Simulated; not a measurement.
# C4H7FOSi2: results and run times by method

C4H7FOSi2 (SMILES C#CC1C[SiH](F)O[SiH2]1) has 15 atoms, and is taken here as neutral and with spin multiplicity 3, which need not be its ground state. A run at the PBE0/def2-SVPD level (230 basis functions) needed 28 s, on 4 threads of an Intel Xeon Platinum 8488C (Sapphire Rapids). Every run below took under a minute.

Neighbour distances include: Si–F 1.62 Å, Si–O 1.67 to 1.69 Å, Si–C 1.89 to 1.94 Å, C–C 1.21 to 1.57 Å. Single point, computed with an electronic-structure code. Settings: def2-SVPD (230 functions); unrestricted. PBE0 took 28 s on 4 threads of an Intel Xeon Platinum 8488C (Sapphire Rapids). Result: energy −909.55733 hartree.

Another geometry was used too. Neighbour distances include: Si–F 1.61 Å, Si–O 1.63 to 1.64 Å, Si–C 1.90 to 1.93 Å, C–C 1.20 to 1.55 Å. Single point, run with an electronic-structure code. Settings: def2-SVP (155 functions); unrestricted; no search from other starts. r²SCAN-D4 took 5.1 s on 4 threads of an Intel Xeon Platinum 8488C (Sapphire Rapids). Result: energy −909.90766 hartree.

The PBE0/def2-SVPD run was launched with `dft run input.yaml --threads 4 --pin off --max-ram 7830MiB --events-out events.jsonl --progress --plain --runs-dir runs`.

Times are wall-clock times, each measured once on a host shared with other jobs, which makes it rough. The times of the program are those of a development build of December 2026. Unless noted, its times include a search for a lower state from other starts. The results hold for the settings shown, and need not be converged.
